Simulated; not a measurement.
C3H10AlN at 8 levels of theory: results, times and hardware

C3H10AlN has 15 atoms, and is taken here as neutral and with spin multiplicity 1. A run at the CCSD(T)/def2-TZVPP level (306 basis functions) needed 6.6 min, on 4 threads of an Intel Xeon at 2.6 GHz. Every run below took under ten minutes.

Neighbour distances include: Al–N 2.00 Å, Al–C 1.96 Å, C–N 1.53 Å, C–C 1.50 Å. Single points, computed with an electronic-structure code. Each run used 4 threads of an Intel Xeon at 2.6 GHz.

Method     Basis                       Energy (hartree)  Correlation energy (hartree)  HOMO–LUMO gap (eV)  Dipole (D)  Wall time  Notes
PBE-D4     def2-TZVPP (306 functions)  −417.22666        –                             4.75                3.00        2.7 s      also forces
r²SCAN-D4  def2-TZVPP (306 functions)  −417.46605        –                             5.50                3.01        4.2 s      also forces
B3LYP-D4   def2-TZVPP (306 functions)  −417.64908        –                             6.28                2.93        4.8 s      also forces
PBE0-D4    def2-TZVPP (306 functions)  −417.27756        –                             6.76                –           3.0 s
ωB97X-V    def2-TZVPP (306 functions)  −417.50876        –                             10.95               –           7.5 s
B2PLYP     def2-TZVPP (306 functions)  −417.31758        –                             –                   –           6.0 s      9 frozen orbitals
MP2        def2-QZVPP (598 functions)  −416.77003        −0.88774                      –                   –           26 s       9 frozen orbitals
CCSD(T)    def2-TZVPP (306 functions)  −416.78891        −0.92218                      –                   –           6.6 min    9 frozen orbitals

On like hardware and at like settings, r²SCAN-D4/def2-TZVPP took about 1.6 times as long as PBE-D4/def2-TZVPP, and B3LYP-D4/def2-TZVPP about 1.8 times. No ratio to PBE-D4/def2-TZVPP is drawn for the other higher levels, since the runs differ in settings.

The CCSD(T)/def2-TZVPP run was launched with:
    dft run in.yaml --threads 4 --pin off --events-out ev --progress --plain --max-ram 10444MiB

Times are wall-clock times, each measured once on a host shared with other jobs, which makes it rough. The program was a development build of December 2026, and later builds may differ in speed. Unless noted, its times include a search for a lower state from other starts. Results belong to these settings; their convergence is not shown here.
